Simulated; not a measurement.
# C4H2ClN3 at 3 levels of theory: results, times and hardware

C4H2ClN3 (SMILES N#Cc1n[nH]cc1Cl) has 10 atoms, and is taken here as neutral and with spin multiplicity 1. A run at the CCSD(T)/def2-SVP level (126 basis functions) needed 40 s, on 2 threads of an Arm Neoverse V1.

Neighbour distances include: C–Cl 1.72 Å, N–N 1.33 Å, C–N 1.16 to 1.36 Å, C–C 1.38 to 1.43 Å. Single points, run with an electronic-structure code. Each run used 2 threads of an Arm Neoverse V1.
- MP2 (def2-TZVPP, 287 functions; 12 frozen orbitals): 15 s; energy −776.95308 hartree, correlation energy −1.39341 hartree
- CCSD(T) (def2-SVP, 126 functions; 12 frozen orbitals): 40 s; energy −776.23895 hartree, correlation energy −1.19909 hartree

No ratio is drawn from the two times, since the runs differ in settings.

Another geometry was used too. Neighbour distances include: C–Cl 1.71 Å, N–N 1.32 Å, C–N 1.15 to 1.35 Å, C–C 1.38 to 1.42 Å. Single point, computed with an electronic-structure code. Settings: def2-SVP (126 functions); no search from other starts. r²SCAN-D4 took 3.9 s on 2 threads of an Arm Neoverse V1. Result: energy −777.45418 hartree, HOMO–LUMO gap 4.91 eV.

The CCSD(T)/def2-SVP run was launched with `dft run input.yaml --threads 2 --pin off --max-ram 5220MiB --events-out events.jsonl --progress --plain --runs-dir runs`.

Times are wall-clock times, each measured once on a shared host, where other jobs can slow it. The times of the program are those of a development build of December 2026. Unless noted, its times include a search for a lower state from other starts. Results belong to these settings; their convergence is not shown here.
